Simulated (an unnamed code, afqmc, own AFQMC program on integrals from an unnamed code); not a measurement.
# Timings for GaPH: PBE, CCSD(T) and more

GaPH has 3 atoms, and is taken here as neutral and with spin multiplicity 4, which need not be its ground state. A run at the CCSD(T)/def2-QZVPP level (189 basis functions) needed 5.6 min in the unnamed code, on 1 thread of an Intel Xeon Platinum 8259CL (Cascade Lake).

Neighbour distances: Ga–P 2.13 Å, Ga–H 1.55 Å. Single points, computed with the unnamed code.

| Method | Basis | Energy (hartree) | Correlation energy (hartree) | Wall time | Hardware | Notes |
| --- | --- | --- | --- | --- | --- | --- |
| LDA | cc-pVDZ (50 functions) | −2262.30943 | – | 8.5 s | 1 thread, Arm Neoverse N1 | unrestricted |
| PBE | cc-pVDZ (50 functions) | −2266.16849 | – | 11 s | 1 thread, Arm Neoverse N1 | unrestricted |
| B97M-V | cc-pVDZ (50 functions) | −2266.15795 | – | 35 s | 1 thread, Arm Neoverse N1 | unrestricted |
| r²SCAN | cc-pVDZ (50 functions) | −2266.58371 | – | 8.0 s | 1 thread, Intel Xeon Platinum 8259CL (Cascade Lake) | unrestricted |
| HF | cc-pVDZ (50 functions) | −2264.42683 | – | 3.0 s | 1 thread, Arm Neoverse N1 | unrestricted |
| B3LYP | cc-pVDZ (50 functions) | −2266.68656 | – | 9.5 s | 1 thread, Arm Neoverse N1 | unrestricted |
| PBE0 | cc-pVDZ (50 functions) | −2266.24071 | – | 8.0 s | 1 thread, Intel Xeon Platinum 8259CL (Cascade Lake) | unrestricted |
| ωB97M-V | cc-pVDZ (50 functions) | −2266.48953 | – | 19 s | 1 thread, Intel Xeon Platinum 8259CL (Cascade Lake) | unrestricted |
| B2PLYP | cc-pVDZ (50 functions) | −2266.06664 | – | 9.5 s | 1 thread, Arm Neoverse N1 | 19 frozen orbitals; unrestricted |
| MP2 | cc-pVDZ (50 functions) | −2264.54548 | −0.11865 | 3.9 s | 1 thread, Arm Neoverse N1 | 19 frozen orbitals; unrestricted |
| RPA@PBE | cc-pVDZ (50 functions) | −2264.65734 | −0.25811 | 16 s | 1 thread, Arm Neoverse N1 | 19 frozen orbitals; unrestricted |
| MRCISD+Q(3,5) | cc-pVDZ (50 functions) | −2264.58236 | – | 4.2 s | 1 thread, Arm Neoverse N1 | frozen core; restricted open-shell; no search from other starts |
| CCSD(T) | cc-pVDZ (50 functions) | −2264.58166 | −0.15483 | 14 s | 1 thread, Arm Neoverse N1 | 19 frozen orbitals; unrestricted; also forces |
| CCSD(T) | def2-TZVPP (104 functions) | −2264.66044 | −0.20335 | 16 s | 1 × NVIDIA H100 + 2 threads, AMD EPYC 7R13 (Zen 3) | 19 frozen orbitals; restricted open-shell |
| CCSD(T) | def2-QZVPP (189 functions) | −2264.72141 | −0.20427 | 5.6 min | 1 thread, Intel Xeon Platinum 8259CL (Cascade Lake) | 19 frozen orbitals; unrestricted |
| CCSDT(Q) | cc-pVDZ (50 functions) | −2264.58310 | −0.15627 | 23 s | 1 thread, Arm Neoverse N1 | 19 frozen orbitals; unrestricted |

No ratio to PBE/cc-pVDZ is drawn for the higher levels, because of different hardware or settings or searches for a lower state. CCSDT(Q)/cc-pVDZ lies 1.44 millihartree below CCSD(T)/cc-pVDZ.

The geometry is the same as above. Single point, computed with afqmc (an in-house AFQMC program). Settings: cc-pVDZ (50 functions); unrestricted; 9 correlated electrons; integrals made beforehand; AFQMC/CISD (phaseless, with the CISD trial state; statistical error 0.35 millihartree). Result: energy −2264.58288 hartree.

The CCSD(T)/def2-QZVPP run was launched with `dft run in.yaml --threads 1 --pin off --events-out ev --progress --plain --max-ram 1843MiB`.

Times are wall-clock times, each measured once on a host shared with other jobs, which makes it rough. Other jobs may have used the GPU too. The unnamed code was a development build of December 2026, and later builds may differ in speed. Unless noted, its times include a search for a lower state from other starts. Results belong to these settings; their convergence is not shown here.
